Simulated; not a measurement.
# What r²SCAN and CCSD(T) cost for C6H5Cl2N

C6H5Cl2N (SMILES N#CC1CC=C1C(Cl)Cl) has 14 atoms, and is taken here as neutral and with spin multiplicity 1. A run at the CCSD(T)/def2-SVP level (159 basis functions) needed 59 s, on 4 threads of an Arm Neoverse V1. Every run below took under five minutes.

Neighbour distances: C–Cl 1.80 to 1.81 Å, C–N 1.17 Å, C–C 1.35 to 1.58 Å, C–H 1.10 to 1.11 Å. Single points, computed with an electronic-structure code. Each run used 4 threads of an Arm Neoverse V1.

| Method | Basis | Energy (hartree) | Correlation energy (hartree) | Wall time | Notes |
| --- | --- | --- | --- | --- | --- |
| MP2 | def2-TZVPP (371 functions) | −1205.14154 | −1.52535 | 17 s | 17 frozen orbitals |
| CCSD(T) | def2-SVP (159 functions) | −1204.30837 | −1.32712 | 59 s | 17 frozen orbitals |

No cost ratio is given, since the runs differ in settings.

Another geometry was used too. Neighbour distances: C–Cl 1.79 Å, C–N 1.14 Å, C–C 1.33 to 1.56 Å, C–H 1.07 to 1.09 Å. Single point, run with an electronic-structure code. Settings: def2-SVP (159 functions); no search from other starts. r²SCAN-D4 took 2.8 s on 4 threads of an Arm Neoverse V1. Result: energy −1205.99571 hartree.

The CCSD(T)/def2-SVP run was launched with `dft run input.yaml --threads 4 --pin off --max-ram 7830MiB --events-out events.jsonl --progress --plain --runs-dir runs`.

Times are wall-clock times, each measured once on a host shared with other jobs, which makes it rough. The times of the program are those of a development build of December 2026. Unless noted, its times include a search for a lower state from other starts. The results hold for the settings shown, and need not be converged.
